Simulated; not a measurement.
# How long does CCSD(T) take for CH6AlN?

CH6AlN has 9 atoms, and is taken here as neutral and with spin multiplicity 1. A run at the CCSD(T)/def2-TZVPP level (188 basis functions) needed 12 s, on 2 threads of an Intel Xeon 6975P-C (Granite Rapids). Every run below took under a minute.

Neighbour distances: Al–N 2.24 Å, Al–C 2.02 Å, N–H 1.01 to 1.02 Å, C–H 1.09 to 1.10 Å. Single points, computed with an electronic-structure code. Hardware for each run: 2 threads of an Intel Xeon 6975P-C (Granite Rapids).

| Method | Basis | Energy (hartree) | Correlation energy (hartree) | HOMO–LUMO gap (eV) | Wall time | Notes |
| --- | --- | --- | --- | --- | --- | --- |
| LDA | def2-TZVPP (188 functions) | −337.01513 | – | – | 0.60 s |  |
| PBE-D4 | def2-TZVPP (188 functions) | −338.66654 | – | – | 0.90 s |  |
| B97M-V | def2-TZVPP (188 functions) | −338.86080 | – | – | 3.2 s |  |
| r²SCAN-D4 | def2-TZVPP (188 functions) | −338.83860 | – | – | 1.6 s |  |
| HF | STO-3G (25 functions) | −333.58046 | – | – | 0.10 s |  |
| B3LYP-D4 | def2-TZVPP (188 functions) | −338.96846 | – | – | 1.2 s |  |
| PBE0-D4 | def2-TZVPP (188 functions) | −338.69998 | – | 3.75 | 1.2 s |  |
| ωB97M-V | def2-TZVPP (188 functions) | −338.85667 | – | – | 3.4 s |  |
| B2PLYP | def2-TZVPP (188 functions) | −338.72461 | – | – | 2.4 s | 7 frozen orbitals |
| MP2 | def2-QZVPP (364 functions) | −338.28163 | −0.51511 | – | 9.5 s | 7 frozen orbitals |
| RPA@PBE | def2-TZVPP (188 functions) | −338.56005 | −0.83553 | – | 2.7 s | 7 frozen orbitals |
| CCSD(T) | def2-TZVPP (188 functions) | −338.29535 | −0.54044 | – | 12 s | 7 frozen orbitals |

At the same numerical settings on the same kind of machine, B2PLYP/def2-TZVPP took about 0.74 times as long as B97M-V/def2-TZVPP, RPA@PBE/def2-TZVPP about 0.83 times and CCSD(T)/def2-TZVPP about 3.5 times. A ratio under one can come from fewer iterations or a quieter host. No ratio to B97M-V/def2-TZVPP is drawn for MP2/def2-QZVPP, since the runs differ in settings.

The CCSD(T)/def2-TZVPP run was launched with `dft run in.yaml --threads 2 --pin off --events-out ev --progress --plain --max-ram 4352MiB`.

Times are wall-clock times, each measured once on a host shared with other jobs, which makes it rough. The program was a development build of December 2026, and later builds may differ in speed. Unless noted, its times include a search for a lower state from other starts. The results hold for the settings shown, and need not be converged.
